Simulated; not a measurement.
# What HF and PBE0 cost for B2N3H7O

B2N3H7O (SMILES NB(N)NBO) has 13 atoms, and is taken here as neutral and with spin multiplicity 1. A geometry optimisation at the PBE0-D4/6-31G* level (104 basis functions) took 57 s, on 2 threads of an Arm Neoverse V2. Every run below took under five minutes.

Neighbour distances at the start include: B–O 1.48 Å, B–N 1.49 to 1.55 Å, O–H 0.96 Å, N–H 1.01 to 1.11 Å. Geometry optimisations, run with an electronic-structure code. Settings: 6-31G* (104 functions).
- HF: 2.1 min on 1 thread of an AMD EPYC (Zen 3); energy −291.86649 hartree, dipole 0.97 D
- PBE0-D4: 57 s on 2 threads of an Arm Neoverse V2; energy −293.25427 hartree, dipole 1.08 D

No cost ratio is given, since the runs differ in hardware.

The PBE0-D4 run was launched with `dft run input.yaml --threads 2 --pin off --max-ram 3072MiB --backend cpu --events-out ev --progress --plain --runs-dir out`.

Times are wall-clock times, each measured once on a host shared with other jobs, which makes it rough. The program was a development build of December 2026, and later builds may differ in speed. Unless noted, its times include a search for a lower state from other starts. The results hold for the settings shown, and need not be converged.
